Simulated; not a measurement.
CaNi: results and run times by method

The system is a crystal of composition CaNi. A relaxation of cell and atoms at the r²SCAN level (2 atoms, 6×6×6 k mesh) finished in 80 s, on 1 thread of an Arm Neoverse V2. Every run below took under five minutes.

Starting cell: 2 atoms, space group P4/mmm, edges of 3.079, 3.079 and 3.646 Å, angles of 90°, 17.28 Å³ per atom. Relaxation of cell and atoms, computed with an electronic-structure code. Further output: populations. Settings: plane waves to 500 eV with PAW; a 6×6×6 k mesh; spin-polarised. r²SCAN took 80 s on 1 thread of an Arm Neoverse V2. Result: relaxed volume 19.81 Å³/atom, no gap, net moment 0.24 μB.

Starting cell: 2 atoms, space group P4/mmm, edges of 3.156, 3.156 and 4.136 Å, angles of 90°, 20.60 Å³ per atom. Relaxation of cell and atoms, run with an electronic-structure code. Settings: plane waves to 420 eV with PAW; an 18×18×14 k mesh; no spin polarisation. PBE took 84 s on 1 thread of an Intel Xeon 6975P-C (Granite Rapids). Result: relaxed volume 20.12 Å³/atom, no gap.

The r²SCAN run was launched with:
    dft run input.yaml --threads 1 --pin off --max-ram 2560MiB --backend cpu --events-out ev --progress --plain --runs-dir out

Each time is the wall time of a single run on a host shared with other jobs, which makes it rough. The program was a development build of December 2026, and later builds may differ in speed. With spin, its times can include a search for a lower state. Some runs may not have reached the lowest state. Results belong to these settings; their convergence is not shown here.
